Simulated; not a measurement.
# The cost of calculations on CH4BrGaSi

CH4BrGaSi (SMILES [SiH2]=[CH][GaH][Br]) has 8 atoms, and is taken here as neutral and with spin multiplicity 1. A run at the r²SCAN-D4/def2-SVP level (116 basis functions) needed 3.0 s, on 2 threads of an AMD EPYC 7R43 (Zen 3).

Neighbour distances include: Ga–Br 2.29 Å, Ga–C 1.97 Å, Si–C 1.77 Å, Ga–H 1.58 Å. Single points, run with an electronic-structure code. Each run used 2 threads of an AMD EPYC 7R43 (Zen 3).

| Method | Basis | Energy (hartree) | HOMO–LUMO gap (eV) | Wall time | Notes |
| --- | --- | --- | --- | --- | --- |
| r²SCAN-D4 | def2-SVP (116 functions) | −4828.27205 | 3.48 | 3.0 s | no search from other starts |
| HF | STO-3G (54 functions) | −4770.84656 | – | 0.61 s |  |

No cost ratio is given, since the runs differ in settings.

The r²SCAN-D4/def2-SVP run was launched with `dft run input.yaml --threads 2 --pin off --max-ram 4350MiB --events-out events.jsonl --progress --plain --runs-dir runs`.

Times are wall-clock times, each measured once on a shared host, where other jobs can slow it. The times of the program are those of a development build of December 2026. Unless noted, its times include a search for a lower state from other starts. Results belong to these settings; their convergence is not shown here.
